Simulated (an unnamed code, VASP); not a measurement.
The cost of calculations on InSi15C16

The system is a supercell of composition InSi15C16 with a charge of +1 per cell. A run at the HSE06 level (32 atoms, 1×1×1 shifted k mesh) finished in VASP, with 1 MPI rank on an Intel Xeon.

Cell: 32 atoms, edges of 7.586 Å, angles of 109.5°, 10.50 Å³ per atom. Single points with forces, computed with the unnamed code. Settings: a 1×1×1 shifted k mesh; spin-polarised; total moment held. Each one ran with one NVIDIA H100 GPU and 2 threads of an AMD EPYC 7R13 (Zen 3).

Method  Basis        Gap (eV)  Largest force (eV/Å)  Net moment (μB)  Wall time
LDA     PAW, 420 eV  0.09      0.158                 2.00             23 s
PBE     PAW, 550 eV  0.14      0.009                 2.00             35 s
r²SCAN  PAW, 500 eV  0.29      0.110                 2.00             29 s

No ratio to PBE is drawn for r²SCAN, since the runs differ in settings.

Cell: 32 atoms, edges of 7.586 Å, angles of 109.5°, 10.50 Å³ per atom. Its atoms' positions may differ from those above. Single points with forces and stress, run with VASP 6.6.1. Settings: plane waves to 520 eV with PAW (C, In_d, Si); no spin polarisation.

Method  k mesh         Gap (eV)  Largest force (eV/Å)  Hardware                      Notes
PBE     1×1×1          none      0.220                 1 MPI rank, AMD EPYC (Zen 5)  also fields on a grid
HSE06   1×1×1 shifted  –         0.374                 1 MPI rank, Intel Xeon        PRECFOCK = Fast; symmetry off

Each step of the HSE06 run was launched with:
    mpirun -np 1 vasp_std > vasp.out

Times are wall-clock times, each measured once on a host shared with other jobs, which makes it rough. Other jobs may have used the GPU too. The unnamed code was a development build of December 2026, and later builds may differ in speed. With spin, its times can include a search for a lower state. Gaps lie between the cell's highest filled and lowest empty level on the k mesh. The 1×1×1 mesh is coarse, and a denser one would cost more. Results belong to these settings; their convergence is not shown here.
